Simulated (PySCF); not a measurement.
# C2H6F4OSi: results and run times by method

C2H6F4OSi has 14 atoms, and is taken here as neutral and with spin multiplicity 1. An NMR calculation at the PBE0/pcSseg-1 level (173 basis functions) finished in 50 s in PySCF, on 1 thread of an Arm Neoverse N1.

Neighbour distances: Si–F 1.61 to 1.62 Å, Si–O 2.10 Å, C–O 1.42 Å, C–H 1.09 to 1.10 Å. NMR calculation with field gradients, computed with PySCF 2.14.0 (with in-house routines). Settings: pcSseg-1 (173 functions); density fitting. PBE0 took 50 s on 1 thread of an Arm Neoverse N1. Result: mean C shielding 122.5 ppm, mean H shielding 27.78 ppm, HOMO–LUMO gap 10.10 eV.

Another geometry was used too. Neighbour distances: Si–F 1.61 to 1.62 Å, Si–O 2.12 Å, C–O 1.42 Å, C–H 1.09 to 1.10 Å. Single point, computed with PySCF 2.14.0 (with in-house routines). Settings: ma-def2-SVP (178 functions); density fitting. ωB97X-D3(BJ) took 11 s on 1 thread of an Arm Neoverse V2. Result: energy −843.75688 hartree, HOMO–LUMO gap 13.19 eV, dipole 5.63 D.

Times are wall-clock times, each measured once on a shared host, where other jobs can slow it. Results belong to these settings; their convergence is not shown here.
